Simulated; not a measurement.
Timings for CH3NSSi: BLYP, CCSD(T) and more

CH3NSSi (SMILES N=C1[SiH2]S1) has 7 atoms, and is taken here as neutral and with spin multiplicity 1. A run at the CCSD(T)/def2-TZVPP level (188 basis functions) finished in 42 s, on 2 threads of an Arm Neoverse V2.

Neighbour distances include: Si–S 2.12 Å, C–S 1.83 Å, Si–C 1.82 Å, C–N 1.25 Å. Single points, run with an electronic-structure code. Hardware for each run: 2 threads of an Arm Neoverse V2.

Method        Basis                       Energy (hartree)  Correlation energy (hartree)  HOMO–LUMO gap (eV)  Dipole (D)  Wall time  Notes
BLYP-D4       def2-TZVPP (188 functions)  −782.36280        –                             4.00                –           1.9 s
revPBE-D4     def2-TZVPP (188 functions)  −782.24534        –                             4.00                –           1.9 s
B97M-V        def2-TZVPP (188 functions)  −782.19731        –                             4.56                –           8.5 s
r²SCAN-D4     def2-TZVPP (188 functions)  −782.27557        –                             4.37                1.41        4.8 s      also forces
CAM-B3LYP-D4  def2-TZVPP (188 functions)  −782.34654        –                             8.54                –           3.2 s
HSE06-D4      def2-TZVPP (188 functions)  −781.99322        –                             5.38                –           3.1 s
PBE0-D4       def2-TZVPP (188 functions)  −782.01203        –                             6.16                –           2.8 s
B2PLYP        def2-TZVPP (188 functions)  −782.05339        –                             –                   –           5.0 s      12 frozen orbitals
MP2           def2-QZVPP (344 functions)  −781.26853        −0.69653                      –                   –           15 s       12 frozen orbitals
RPA@PBE       def2-TZVPP (188 functions)  −781.56516        −1.07243                      –                   –           4.9 s      12 frozen orbitals
CCSD(T)       def2-TZVPP (188 functions)  −781.26252        −0.71459                      –                   –           42 s       12 frozen orbitals

At the same numerical settings on the same kind of machine, B2PLYP/def2-TZVPP took about 2.6 times as long as BLYP-D4/def2-TZVPP, RPA@PBE/def2-TZVPP about 2.6 times and CCSD(T)/def2-TZVPP about 22 times. No ratio to BLYP-D4/def2-TZVPP is drawn for r²SCAN-D4/def2-TZVPP or MP2/def2-QZVPP, since the runs differ in settings.

The CCSD(T)/def2-TZVPP run was launched with:
    dft run in.yaml --threads 2 --pin off --events-out ev --progress --plain --max-ram 4352MiB

Times are wall-clock times, each measured once on a shared host, where other jobs can slow it. The times of the program are those of a development build of December 2026. Unless noted, its times include a search for a lower state from other starts. Results belong to these settings; their convergence is not shown here.
